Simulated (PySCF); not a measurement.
# How long does B3LYP take for Se6?

Se6 (SMILES [Se]1[Se][Se][Se][Se][Se]1) has 6 atoms, and is taken here as neutral and with spin multiplicity 1. An NMR calculation at the B3LYP/pcSseg-1 level (246 basis functions) took 51 s in PySCF, on 1 thread of an AMD EPYC 9R45 (Zen 5). Every run below took under a minute.

Neighbour distances: Se–Se 2.34 Å. NMR calculations, computed with PySCF 2.14.0 (with in-house routines). Settings: pcSseg-1 (246 functions); density fitting. Each run used 1 thread of an AMD EPYC 9R45 (Zen 5).

| Method | HOMO–LUMO gap (eV) | Wall time |
| --- | --- | --- |
| B97-D | 2.52 | 56 s |
| KT2 | 2.52 | 55 s |
| B3LYP | 3.93 | 51 s |
| PBE0 | 4.33 | 51 s |
| mPW1PW91 | 4.33 | 51 s |

At the same numerical settings on the same kind of machine, PBE0 took about as long as B97-D.

Each time is the wall time of a single run on a host shared with other jobs, which makes it rough. The results hold for the settings shown, and need not be converged.
